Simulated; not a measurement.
# C4H6OSi: results and run times by method

C4H6OSi (SMILES O[SiH]1C=CC=C1) has 12 atoms, and is taken here as neutral and with spin multiplicity 3, which need not be its ground state. A run at the PBE0/def2-SVPD level (175 basis functions) needed 6.6 s, on 2 threads of an Intel Xeon 6975P-C (Granite Rapids). Every run below took under ten seconds.

Neighbour distances include: Si–O 1.67 Å, Si–C 1.88 Å, C–C 1.35 to 1.49 Å, Si–H 1.49 Å. Single point, run with an electronic-structure code. Settings: def2-SVPD (175 functions); unrestricted. PBE0 took 6.6 s on 2 threads of an Intel Xeon 6975P-C (Granite Rapids). Result: energy −520.02709 hartree.

Another geometry was used too. Neighbour distances include: Si–O 1.63 Å, Si–C 1.89 Å, C–C 1.34 to 1.46 Å, Si–H 1.45 Å. Single point, run with an electronic-structure code. Settings: def2-SVP (118 functions); unrestricted; no search from other starts. r²SCAN-D4 took 2.5 s on 2 threads of an Intel Xeon 6975P-C (Granite Rapids). Result: energy −520.24500 hartree.

The PBE0/def2-SVPD run was launched with `dft run input.yaml --threads 2 --pin off --max-ram 5220MiB --events-out events.jsonl --progress --plain --runs-dir runs`.

Each time is the wall time of a single run on a shared host, where other jobs can slow it. The times of the program are those of a development build of December 2026. Unless noted, its times include a search for a lower state from other starts. The results hold for the settings shown, and need not be converged.
